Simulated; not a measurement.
# CH5NZn: results and run times by method

CH5NZn has 8 atoms, and is taken here as neutral and with spin multiplicity 3, which need not be its ground state. A run at the r²SCAN-D4/def2-SVP level (84 basis functions) took 1.9 s, on 2 threads of an Intel Xeon 6975P-C (Granite Rapids). Every run below took under ten seconds.

Neighbour distances: Zn–C 2.17 Å, C–N 1.27 Å, Zn–H 1.54 to 1.62 Å, N–H 1.03 Å. Single points, computed with an electronic-structure code. Settings: unrestricted. Hardware for each run: 2 threads of an Intel Xeon 6975P-C (Granite Rapids).
- r²SCAN-D4 (def2-SVP, 84 functions; no search from other starts): 1.9 s; energy −1874.62765 hartree
- HF (STO-3G, 33 functions): 2.4 s; energy −1851.38688 hartree

No cost ratio is given, since the runs differ in settings. ⟨S²⟩ of the unrestricted determinant reaches 2.28, against 2.00 for a pure spin state.

The r²SCAN-D4/def2-SVP run was launched with `dft run input.yaml --threads 2 --pin off --max-ram 5220MiB --events-out events.jsonl --progress --plain --runs-dir runs`.

Times are wall-clock times, each measured once on a shared host, where other jobs can slow it. The program was a development build of December 2026, and later builds may differ in speed. Unless noted, its times include a search for a lower state from other starts. The results hold for the settings shown, and need not be converged.
